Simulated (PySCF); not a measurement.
# How long does ωB97X take for C5H8O2?

C5H8O2 (SMILES CC(C)=CC(=O)O) has 15 atoms, and is taken here as neutral and with spin multiplicity 1. A run at the ωB97X-D3(BJ)/def2-SVPD level (210 basis functions) finished in 6.1 s in PySCF, on 1 thread of an AMD EPYC 9R45 (Zen 5). Every run below took under a minute.

Neighbour distances: C–O 1.21 to 1.35 Å, C–C 1.35 to 1.50 Å, O–H 0.97 Å, C–H 1.09 to 1.10 Å. Single points, run with PySCF 2.14.0 (with in-house routines). Settings: density fitting. Hardware for each run: 1 thread of an AMD EPYC 9R45 (Zen 5).
- PBE (aug-pcseg-1, 233 functions): 27 s; energy −345.34797 hartree, HOMO–LUMO gap 4.09 eV, dipole 1.91 D
- ωB97X-D3(BJ) (def2-SVPD, 210 functions): 6.1 s; energy −345.70250 hartree, HOMO–LUMO gap 10.83 eV, dipole 1.95 D

No cost ratio is given, since the runs differ in settings.

Times are wall-clock times, each measured once on a host shared with other jobs, which makes it rough. The results hold for the settings shown, and need not be converged.
